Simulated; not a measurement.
Timings for C2H3BeNaO: r²SCAN, CCSD(T) and more

C2H3BeNaO (SMILES C=C[O][Be][Na]) has 8 atoms, and is taken here as neutral and with spin multiplicity 1. A run at the CCSD(T)/def2-TZVP level (162 basis functions) took 55 s, on 2 threads of an Arm Neoverse V1. Every run below took under a minute.

Neighbour distances include: Na–Be 2.36 Å, C–O 1.30 Å, C–C 1.33 Å, Be–O 1.43 Å. Single points, computed with an electronic-structure code. Each run used 2 threads of an Arm Neoverse V1.

Method     Basis                    Energy (hartree)  Wall time  Notes
r²SCAN-D4  def2-SVP (81 functions)  −329.96081        1.9 s      no search from other starts
HF         STO-3G (32 functions)    −324.69711        0.18 s

No cost ratio is given, since the runs differ in settings.

Another geometry was used too. Neighbour distances include: Na–Be 2.64 Å, C–O 1.33 Å, C–C 1.34 Å, Be–O 1.44 Å. Single point, computed with an electronic-structure code. Settings: def2-TZVP (162 functions). CCSD(T) (4 frozen orbitals) took 55 s on 2 threads of an Arm Neoverse V1. Result: energy −329.76077 hartree, correlation energy −0.85139 hartree.

The CCSD(T)/def2-TZVP run was launched with:
    dft run input.yaml --threads 2 --pin off --max-ram 4350MiB --events-out events.jsonl --progress --plain --runs-dir runs

Each time is the wall time of a single run on a host shared with other jobs, which makes it rough. The times of the program are those of a development build of December 2026. Unless noted, its times include a search for a lower state from other starts. Results belong to these settings; their convergence is not shown here.
